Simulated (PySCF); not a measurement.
# The cost of calculations on HfH2OCl4

HfH2OCl4 has 8 atoms, and is taken here as neutral and with spin multiplicity 1. A run at the CCSD(T)/def2-SVP level (128 basis functions) needed 3.3 min in PySCF, on 2 threads of an Intel Xeon Platinum 8488C (Sapphire Rapids). Every run below took under five minutes.

Neighbour distances: Hf–Cl 2.33 to 2.37 Å, Hf–O 2.36 Å, O–H 0.96 Å. Single points, computed with PySCF 2.14.0. Settings: density fitting; core potential. Hardware for each run: 2 threads of an Intel Xeon Platinum 8488C (Sapphire Rapids).

| Method | Basis | Energy (hartree) | Correlation energy (hartree) | HOMO–LUMO gap (eV) | Dipole (D) | Wall time | Notes |
| --- | --- | --- | --- | --- | --- | --- | --- |
| PBE-D4 | def2-TZVPP (283 functions) | −1964.89477 | – | 4.98 | 4.51 | 24 s |  |
| SVWN5 | def2-TZVPP (283 functions) | −1959.12772 | – | 4.89 | 4.52 | 18 s |  |
| r²SCAN-D4 | def2-TZVPP (283 functions) | −1965.57635 | – | 5.50 | 4.69 | 40 s |  |
| B3LYP-D4 | def2-TZVPP (283 functions) | −1965.79054 | – | 6.68 | 4.66 | 19 s |  |
| PBE0-D4 | def2-TZVPP (283 functions) | −1965.01047 | – | 7.17 | 4.70 | 18 s |  |
| ωB97M-V | def2-TZVPP (283 functions) | −1965.51267 | – | 11.46 | 4.77 | 88 s |  |
| PBE-QIDH | def2-TZVPP (283 functions) | −1964.58779 | – | – | – | 22 s | 21 frozen orbitals |
| MP2 | def2-TZVPP (283 functions) | −1963.30011 | −1.33237 | – | – | 8.7 s | 21 frozen orbitals |
| CCSD(T) | def2-SVP (128 functions) | −1962.25185 | −1.02122 | – | – | 3.3 min | 21 frozen orbitals |

With matching settings and hardware, ωB97M-V/def2-TZVPP took about 3.6 times as long as PBE-D4/def2-TZVPP, PBE-QIDH/def2-TZVPP about as long and MP2/def2-TZVPP about 0.36 times. A ratio under one can come from fewer iterations or a quieter host. No ratio to PBE-D4/def2-TZVPP is drawn for CCSD(T)/def2-SVP, since the runs differ in settings.

The CCSD(T)/def2-SVP run was launched with `python input.py`.

Times are wall-clock times, each measured once on a shared host, where other jobs can slow it. The results hold for the settings shown, and need not be converged.
